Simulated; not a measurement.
The cost of calculations on CH5ClO2Si

CH5ClO2Si (SMILES O[SiH2]C(O)Cl) has 10 atoms, and is taken here as neutral and with spin multiplicity 3, which need not be its ground state. A run at the ωB97M-V/def2-mTZVPP level (146 basis functions) took 40 s, on 4 threads of an Arm Neoverse V1. Every run below took under five minutes.

Neighbour distances include: C–Cl 1.84 Å, Si–O 1.64 Å, Si–C 1.90 Å, C–O 1.37 Å. Single point, computed with an electronic-structure code. Settings: def2-mTZVPP (146 functions); unrestricted. ωB97M-V took 40 s on 4 threads of an Arm Neoverse V1. Result: energy −941.04005 hartree.

Another geometry was used too. Neighbour distances include: C–Cl 1.77 Å, Si–O 1.57 Å, Si–C 1.83 Å, C–O 1.32 Å. The geometry need not be a minimum. Single point, run with an electronic-structure code. Settings: aug-cc-pVTZ (353 functions); unrestricted; density fitting. wPBEh took 2.2 min on 4 threads of an Arm Neoverse V1. Result: energy −940.72752 hartree.

The ωB97M-V/def2-mTZVPP run was launched with:
    dft run in.yaml --threads 4 --pin off --events-out ev --progress --plain --max-ram 10444MiB

Each time is the wall time of a single run on a shared host, where other jobs can slow it. The times of the program are those of a development build of December 2026. Unless noted, its times include a search for a lower state from other starts. Results belong to these settings; their convergence is not shown here.
